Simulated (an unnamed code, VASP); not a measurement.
# The cost of calculations on ZrSn3

The system is a crystal of composition ZrSn3. A run at the r²SCAN level (4 atoms, 4×4×4 shifted k mesh) finished in 40 s in VASP, with 1 MPI rank on an AMD EPYC 9R45 (Zen 5).

Starting cell: 4 atoms, space group Pm-3m, edges of 4.538 Å, angles of 90°, 23.36 Å³ per atom. Relaxation of cell and atoms, computed with the unnamed code. Settings: plane waves to 420 eV with PAW; a 4×4×4 k mesh; no spin polarisation; LDA. Result: relaxed volume 22.57 Å³/atom, no gap.

Another cell: 4 atoms, space group Pm-3m, edges of 4.607 Å, angles of 90°, 24.45 Å³ per atom. Single point, computed with VASP 6.6.1. Settings: plane waves to 520 eV with PAW (Sn_d, Zr_sv); a 4×4×4 shifted k mesh; no spin polarisation. r²SCAN took 40 s with 1 MPI rank on an AMD EPYC 9R45 (Zen 5). Result: no gap, pressure −1.4 GPa.

The time of r²SCAN includes a first step with PBE, which took 7.8 s.

Each step of the r²SCAN run was launched with `mpirun -np 1 vasp_std > vasp.out`.

Times are wall-clock times, each measured once on a shared host, where other jobs can slow it. The unnamed code was a development build of December 2026. The results hold for the settings shown, and need not be converged.
